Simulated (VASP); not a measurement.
# How long does r²SCAN take for Hg3P2S2?

The system is a crystal of composition Hg3P2S2. A run at the r²SCAN level (14 atoms, 6×6×6 k mesh) needed 22 min in VASP, with 1 MPI rank on an Intel Xeon.

Cell: 14 atoms, space group I2_13, edges of 7.185 Å, angles of 109.5°, 20.40 Å³ per atom. Single point with forces, stress and fields on a grid, run with VASP 6.6.1. Settings: plane waves to 500 eV with PAW (Hg, P, S); a 6×6×6 k mesh; no spin polarisation. PBEsol took 6.4 min with 1 MPI rank on an Intel Xeon. Result: no gap, pressure 4.6 GPa, largest force 1.143 eV/Å.

The forces show that the atoms are well away from equilibrium.

Another cell: 14 atoms, space group I2_13, edges of 7.235 Å, angles of 109.5°, 20.82 Å³ per atom. Single point with forces and stress, computed with VASP 6.6.1. Settings: plane waves to 550 eV with PAW (Hg, P, S); a 6×6×6 k mesh; no spin polarisation. r²SCAN took 22 min with 1 MPI rank on an Intel Xeon. Result: no gap, pressure 5.6 GPa, largest force 1.044 eV/Å.

The forces show that the atoms are well away from equilibrium. The time of r²SCAN includes a first step with PBE, which took 6.7 min.

Each step of the r²SCAN run was launched with `mpirun -np 1 vasp_std > vasp.out`.

Each time is the wall time of a single run on a shared host, where other jobs can slow it. The results hold for the settings shown, and need not be converged.
